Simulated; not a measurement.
# AlSi2H2F at 2 levels of theory: results, times and hardware

AlSi2H2F has 6 atoms, and is taken here as neutral and with spin multiplicity 1. A run at the r²SCAN-D4/def2-SVP level (78 basis functions) needed 6.0 s, on 1 thread of an AMD EPYC (Zen 3). Every run below took under ten seconds.

Neighbour distances: Si–Si 2.24 Å, Al–Si 2.41 to 2.43 Å, Al–F 1.70 Å. No bond of normal length joins AlSi2F, H and H, which come within 0.85 Å. Single points, run with an electronic-structure code. Each one ran with 1 thread of an AMD EPYC (Zen 3).

| Method | Basis | Energy (hartree) | Wall time | Notes |
| --- | --- | --- | --- | --- |
| r²SCAN-D4 | def2-SVP (78 functions) | −921.95687 | 6.0 s | no search from other starts |
| HF | STO-3G (34 functions) | −909.18674 | 1.2 s |  |

No cost ratio is given, since the runs differ in settings.

The r²SCAN-D4/def2-SVP run was launched with `dft run input.yaml --threads 1 --pin off --max-ram 2610MiB --events-out events.jsonl --progress --plain --runs-dir runs`.

Each time is the wall time of a single run on a host shared with other jobs, which makes it rough. The program was a development build of December 2026, and later builds may differ in speed. Unless noted, its times include a search for a lower state from other starts. Results belong to these settings; their convergence is not shown here.
